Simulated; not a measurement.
How long does CCSD(T) take for C3H9GaS2?

C3H9GaS2 (SMILES C[CH](C)[Ga]([SH])[SH]) has 15 atoms, and is taken here as neutral and with spin multiplicity 1. A run at the CCSD(T)/def2-TZVPP level (351 basis functions) finished in 8.5 s, on one NVIDIA H100 GPU and 2 threads of an AMD EPYC 7R13 (Zen 3). Every run below took under a minute.

Neighbour distances include: Ga–S 2.21 Å, Ga–C 1.98 Å, C–C 1.52 to 1.53 Å, S–H 1.34 Å. Single points, computed with an electronic-structure code. Each one ran with one NVIDIA H100 GPU and 2 threads of an AMD EPYC 7R13 (Zen 3).

Method        Basis                       Energy (hartree)  Correlation energy (hartree)  HOMO–LUMO gap (eV)  Dipole (D)  Wall time  Notes
LDA           def2-TZVPP (351 functions)  −2834.22028       –                             4.44                –           3.4 s
BLYP-D4       def2-TZVPP (351 functions)  −2841.14535       –                             4.51                –           2.6 s
B97M-V        def2-TZVPP (351 functions)  −2840.56383       –                             5.04                –           3.0 s
r²SCAN-D4     def2-TZVPP (351 functions)  −2840.99631       –                             5.09                2.11        3.2 s      also forces
CAM-B3LYP-D4  def2-TZVPP (351 functions)  −2841.20776       –                             8.75                –           5.0 s
HSE06-D4      def2-TZVPP (351 functions)  −2840.44155       –                             5.78                –           3.9 s
PBE0-D4       def2-TZVPP (351 functions)  −2840.46526       –                             6.55                –           2.5 s
B2PLYP        def2-TZVPP (351 functions)  −2840.39392       –                             –                   –           3.2 s      22 frozen orbitals
MP2           def2-QZVPP (670 functions)  −2838.80285       −1.42650                      –                   –           10 s       22 frozen orbitals
RPA@PBE       def2-TZVPP (351 functions)  −2839.07210       −1.84800                      –                   –           3.5 s      22 frozen orbitals
CCSD(T)       def2-TZVPP (351 functions)  −2838.53653       −1.22767                      –                   –           8.5 s      22 frozen orbitals

No ratio to LDA/def2-TZVPP is drawn for the higher levels, because of different settings or a GPU on a shared host.

The CCSD(T)/def2-TZVPP run was launched with:
    dft run in.yaml --threads 2 --pin off --events-out ev --progress --plain --max-ram 22528MiB --backend cuda --devices 0, --max-vram 18GiB

Each time is the wall time of a single run on a shared host, where other jobs can slow it. Other jobs may have used the GPU too. The times of the program are those of a development build of December 2026. Unless noted, its times include a search for a lower state from other starts. Results belong to these settings; their convergence is not shown here.
